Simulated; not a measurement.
What PBE and CCSD(T) cost for C2H10SSi

C2H10SSi has 14 atoms, and is taken here as neutral and with spin multiplicity 1. A run at the CCSD(T)/def2-TZVPP level (286 basis functions) needed 37 s, on 8 threads of an Intel Xeon 6975P-C (Granite Rapids). Every run below took under a minute.

Neighbour distances include: Si–S 2.14 Å, Si–C 1.86 Å, S–H 1.34 Å, Si–H 1.49 Å. No bond of normal length joins CH6SSi and CH4, which come within 2.64 Å. The geometry need not be a minimum. Single points, computed with an electronic-structure code. Each one ran with 8 threads of an Intel Xeon 6975P-C (Granite Rapids).

Method     Basis                       Energy (hartree)  Correlation energy (hartree)  HOMO–LUMO gap (eV)  Wall time  Notes
LDA        def2-TZVPP (286 functions)  −766.64311        –                             –                   1.2 s
PBE-D4     def2-TZVPP (286 functions)  −769.55934        –                             –                   1.4 s
B97M-V     def2-TZVPP (286 functions)  −769.83360        –                             –                   3.2 s
r²SCAN-D4  def2-TZVPP (286 functions)  −769.89745        –                             –                   1.6 s
HF         STO-3G (38 functions)       −759.43290        –                             –                   0.15 s
B3LYP-D4   def2-TZVPP (286 functions)  −770.07286        –                             –                   1.4 s
PBE0-D4    def2-TZVPP (286 functions)  −769.64356        –                             7.73                1.6 s
ωB97M-V    def2-TZVPP (286 functions)  −769.88925        –                             –                   3.5 s
PBE-QIDH   def2-TZVPP (286 functions)  −769.45805        –                             –                   3.0 s      12 frozen orbitals
MP2        def2-QZVPP (554 functions)  −768.87883        −0.73789                      –                   14 s       12 frozen orbitals
RPA@PBE    def2-TZVPP (286 functions)  −769.30518        −1.23702                      –                   2.7 s      12 frozen orbitals
CCSD(T)    def2-TZVPP (286 functions)  −768.90312        −0.78692                      –                   37 s       12 frozen orbitals

On like hardware and at like settings, PBE-QIDH/def2-TZVPP took about 2.1 times as long as PBE-D4/def2-TZVPP, RPA@PBE/def2-TZVPP about 1.9 times and CCSD(T)/def2-TZVPP about 26 times. No ratio to PBE-D4/def2-TZVPP is drawn for MP2/def2-QZVPP, since the runs differ in settings.

The CCSD(T)/def2-TZVPP run was launched with:
    dft run in.yaml --threads 8 --pin off --events-out ev --progress --plain --max-ram 19148MiB

Each time is the wall time of a single run on a shared host, where other jobs can slow it. The times of the program are those of a development build of December 2026. Unless noted, its times include a search for a lower state from other starts. The results hold for the settings shown, and need not be converged.
